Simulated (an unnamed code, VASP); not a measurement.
# CuAlS2: results and run times by method

The system is a crystal of composition CuAlS2. A run at the HSE06 level (4 atoms, 6×6×4 k mesh) needed 80 s in the unnamed code, on 2 threads of an Intel Xeon Platinum 8488C (Sapphire Rapids).

Cell: 4 atoms, space group P-4m2, edges of 3.709, 3.709 and 5.325 Å, angles of 90°, 18.32 Å³ per atom. Single points with forces and stress, computed with the unnamed code. Settings: no spin polarisation. Each one ran with 2 threads of an Intel Xeon Platinum 8488C (Sapphire Rapids).

| Method | Basis | k mesh | Gap (eV) | Pressure (GPa) | Largest force (eV/Å) | Wall time | Notes |
| --- | --- | --- | --- | --- | --- | --- | --- |
| PBE | PAW, 420 eV | 8×8×6 | 1.48 | 2.0 | 0.093 | 5.4 s | also bands on a path |
| r²SCAN | PAW, 500 eV | 8×8×6 | 1.96 | 0.0 | 0.003 | 7.8 s | also bands on a path |
| HSE06 | PAW, 420 eV | 6×6×4 | 2.76 | 1.1 | 0.229 | 80 s | also bands on a path and fields on a grid |
| LC-ωPBE | PAW, 420 eV | 6×6×4 | 7.71 | −1.6 | 0.313 | 65 s |  |
| PBE0 | PAW, 420 eV | 6×6×4 | 3.46 | 1.0 | 0.235 | 86 s | also bands on a path |

No ratio to PBE is drawn for the higher levels, since the runs differ in settings.

Starting cell: 4 atoms, space group P-4m2, edges of 3.738, 3.738 and 5.364 Å, angles of 90°, 18.74 Å³ per atom. Relaxation of cell and atoms, computed with VASP 6.6.1. Settings: plane waves to 660 eV with PAW (Al, Cu, S); a 6×6×4 k mesh; no spin polarisation. r²SCAN result: relaxed volume 18.29 Å³/atom, gap 1.99 eV.

Starting cell: 4 atoms, space group P-4m2, edges of 3.709, 3.709 and 5.325 Å, angles of 90°, 18.32 Å³ per atom. Relaxation of cell and atoms, computed with the unnamed code. Further output: fields on a grid. Settings: plane waves to 420 eV with PAW; a 4×4×4 k mesh; no spin polarisation. HSE06 took 83 s on 2 threads of an Intel Xeon Platinum 8488C (Sapphire Rapids). Result: relaxed volume 18.64 Å³/atom, gap 2.75 eV.

The HSE06 (single point) run was launched with `dft run input.yaml --threads 2 --pin off --max-ram 2211MiB --backend cpu --events-out ev --progress --plain --runs-dir out`.

Each time is the wall time of a single run on a shared host, where other jobs can slow it. The unnamed code was a development build of December 2026, and later builds may differ in speed. Gaps are read on the k mesh, which can miss the band edges. The results hold for the settings shown, and need not be converged.
